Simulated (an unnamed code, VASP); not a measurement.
# What HSE06 cost for In3Ga5As8

The system is a crystal of composition In3Ga5As8. A run at the HSE06 level (16 atoms, 3×3×3 k mesh) needed 69 s in the unnamed code, on 16 threads of an Arm Neoverse V2.

Cell: 16 atoms, space group R3m, edges of 8.210 Å, angles of 60°, 24.45 Å³ per atom. Single points with analysis of states, computed with the unnamed code. Settings: a 3×3×3 k mesh; no spin polarisation. Each run used 16 threads of an Arm Neoverse V2.

| Method | Basis | Gap (eV) | Wall time | Notes |
| --- | --- | --- | --- | --- |
| r²SCAN | PAW, 500 eV | 0.33 | 7.2 s |  |
| HSE06 | PAW, 420 eV | 0.69 | 69 s | also fields on a grid |

No cost ratio is given, since the runs differ in settings.

The cell is the same as above. Single points with forces and stress, computed with VASP 6.6.1. Settings: a 3×3×3 k mesh; no spin polarisation. Hardware for each run: 1 MPI rank on an Intel Xeon Platinum 8488C (Sapphire Rapids).

| Method | Basis | Gap (eV) | Pressure (GPa) | Largest force (eV/Å) | Notes |
| --- | --- | --- | --- | --- | --- |
| PBEsol | PAW (As, Ga_d, In_d), 500 eV | none | 0.9 | 0.003 | also fields on a grid |
| r²SCAN | PAW (As, Ga_d, In_d), 550 eV | 0.31 | 1.2 | 0.082 |  |

The HSE06 run was launched with `dft run input.yaml --threads 16 --pin off --max-ram 49152MiB --backend cpu --events-out ev --progress --plain --runs-dir out`.

Each time is the wall time of a single run on a host shared with other jobs, which makes it rough. The unnamed code was a development build of December 2026, and later builds may differ in speed. Gaps are read on the k mesh, which can miss the band edges. Results belong to these settings; their convergence is not shown here.
